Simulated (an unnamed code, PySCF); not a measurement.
CH8BGaSi: results and run times by method

CH8BGaSi (SMILES [BH2][GaH][SiH2]C) has 12 atoms, and is taken here as neutral and with spin multiplicity 1. A run at the CCSD(T)/def2-TZVPP level (264 basis functions) finished in 78 s in the unnamed code, on 4 threads of an Intel Xeon Platinum 8581C (Emerald Rapids).

Neighbour distances include: Ga–Si 2.42 Å, Ga–B 2.06 Å, Si–C 1.88 Å, Ga–H 1.58 Å. Single points, computed with the unnamed code. Hardware for each run: 4 threads of an Intel Xeon Platinum 8581C (Emerald Rapids).

Method        Basis                       Energy (hartree)  Correlation energy (hartree)  HOMO–LUMO gap (eV)  Dipole (D)  Wall time  Notes
LDA           def2-TZVPP (264 functions)  −2277.18481       –                             2.70                –           1.0 s
revPBE-D4     def2-TZVPP (264 functions)  −2281.90376       –                             2.91                –           1.4 s
B97M-V        def2-TZVPP (264 functions)  −2281.67292       –                             3.35                –           4.5 s
r²SCAN-D4     def2-TZVPP (264 functions)  −2282.01790       –                             3.40                0.63        2.6 s      also forces
CAM-B3LYP-D4  def2-TZVPP (264 functions)  −2282.18553       –                             7.12                –           2.8 s
HSE06-D4      def2-TZVPP (264 functions)  −2281.62691       –                             4.04                –           2.5 s
PBE0-D4       def2-TZVPP (264 functions)  −2281.63991       –                             4.81                –           2.2 s
PBE-QIDH      def2-TZVPP (264 functions)  −2281.19869       –                             –                   –           3.9 s      16 frozen orbitals
MP2           def2-QZVPP (513 functions)  −2280.34681       −0.91062                      –                   –           18 s       16 frozen orbitals
RPA@PBE       def2-TZVPP (264 functions)  −2280.45422       −1.13668                      –                   –           3.3 s      16 frozen orbitals
CCSD(T)       def2-TZVPP (264 functions)  −2280.10002       −0.71610                      –                   –           78 s       16 frozen orbitals

At the same numerical settings on the same kind of machine, PBE-QIDH/def2-TZVPP took about 3.9 times as long as LDA/def2-TZVPP, RPA@PBE/def2-TZVPP about 3.3 times and CCSD(T)/def2-TZVPP about 78 times. No ratio to LDA/def2-TZVPP is drawn for r²SCAN-D4/def2-TZVPP or MP2/def2-QZVPP, since the runs differ in settings.

Neighbour distances include: Ga–Si 2.42 Å, Ga–B 2.06 Å, Si–C 1.88 Å, Ga–H 1.58 Å. Single points, run with PySCF 2.14.0. Hardware for each run: 1 thread of an Intel Xeon at 2.7 GHz.

Method   Basis                     Energy (hartree)  Correlation energy (hartree)  HOMO–LUMO gap (eV)  Dipole (D)  Notes
PBE      6-31G (74 functions)      −2281.09816       –                             2.95                0.53        also forces
HF       def2-SVP (118 functions)  −2278.96080       –                             10.39               0.35        also forces
PBE0     def2-SVP (118 functions)  −2281.21042       –                             4.86                0.46        also forces
CCSD(T)  pcseg-1 (113 functions)   −2279.52251       −0.47199                      –                   –           16 frozen orbitals

The CCSD(T)/def2-TZVPP run was launched with:
    dft run in.yaml --threads 4 --pin off --events-out ev --progress --plain --max-ram 10444MiB

Times are wall-clock times, each measured once on a shared host, where other jobs can slow it. The unnamed code was a development build of December 2026, and later builds may differ in speed. Unless noted, its times include a search for a lower state from other starts. Results belong to these settings; their convergence is not shown here.
